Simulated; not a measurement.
# Al31GeAs32: results and run times by method

The system is a supercell of composition Al31GeAs32 with a charge of −1 per cell. A run at the HSE06 level (64 atoms, 1×1×1 shifted k mesh) finished in 38 s, on one NVIDIA GB300 GPU and 8 threads of an Arm Neoverse V2. Every run below took under five minutes.

Cell: 64 atoms, edges of 11.348 Å, angles of 90°, 22.83 Å³ per atom. Single points with forces, populations and analysis of states, run with an electronic-structure code. Settings: plane waves to 420 eV with PAW; a 1×1×1 shifted k mesh; no spin polarisation; symmetry off.

| Method | Gap (eV) | Largest force (eV/Å) | Wall time | Hardware |
| --- | --- | --- | --- | --- |
| LDA | 0.61 | 0.060 | 6.7 s | 1 × NVIDIA H100 + 2 threads, AMD EPYC 7R13 (Zen 3) |
| PBE | 0.62 | 0.075 | 5.7 s | 1 × NVIDIA H100 + 2 threads, AMD EPYC 7R13 (Zen 3) |
| HSE06 | 0.92 | 0.157 | 38 s | 1 × NVIDIA GB300 + 8 threads, Arm Neoverse V2 |
| PBE0 | 1.55 | 0.188 | 66 s | 1 × NVIDIA H100 + 2 threads, AMD EPYC 7R13 (Zen 3) |

No ratio to PBE is drawn for HSE06 or PBE0, because of different hardware or a GPU on a shared host. The gap is 0.30 eV wider with HSE06 than with PBE.

The HSE06 run was launched with `dft run in.yaml --threads 8 --pin off --max-ram 118750MiB --runs-dir r --events-out ev --progress --plain --backend cuda --devices 0,`.

Times are wall-clock times, each measured once on a host shared with other jobs, which makes it rough. Other jobs may have used the GPU too. The times of the program are those of a development build of December 2026. Gaps lie between the cell's highest filled and lowest empty level on the k mesh. The results hold for the settings shown, and need not be converged.
